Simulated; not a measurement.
Li9O5: results and run times by method

Li9O5 has 14 atoms, and is taken here as neutral and with spin multiplicity 2. A run at the RPA@PBE/def2-TZVP level (281 basis functions) finished in 33 s, on 4 threads of an Arm Neoverse V2, building on an earlier run. Every run below took under a minute.

Neighbour distances: Li–O 1.64 to 2.11 Å, Li–Li 2.19 to 3.10 Å. Single points, computed with an electronic-structure code. Settings: def2-TZVP (281 functions); unrestricted; no search from other starts; started from an earlier run. Each run used 4 threads of an Arm Neoverse V2.

Method        Energy (hartree)  Correlation energy (hartree)  Dipole (D)  Wall time  Notes
PBE-D4        −443.91485        –                             4.05        12 s       also forces
r²SCAN-D4     −444.27200        –                             –           24 s
CAM-B3LYP-D4  −444.29200        –                             –           55 s
LC-ωPBE       −444.10941        –                             –           26 s
PBE0-D4       −443.89944        –                             –           24 s
B2PLYP        −444.20798        –                             –           27 s       5 frozen orbitals
MP2           −443.58504        −1.60875                      –           17 s       5 frozen orbitals
RPA@PBE       −444.47638        −2.66609                      –           33 s       5 frozen orbitals

No ratio to PBE-D4 is drawn for the higher levels, since the runs differ in settings.

The RPA@PBE run was launched with:
    dft run in.yaml --threads 4 --pin off --events-out ev --progress --plain --max-ram 4787MiB

Times are wall-clock times, each measured once on a host shared with other jobs, which makes it rough. The program was a development build of December 2026, and later builds may differ in speed. The results hold for the settings shown, and need not be converged.
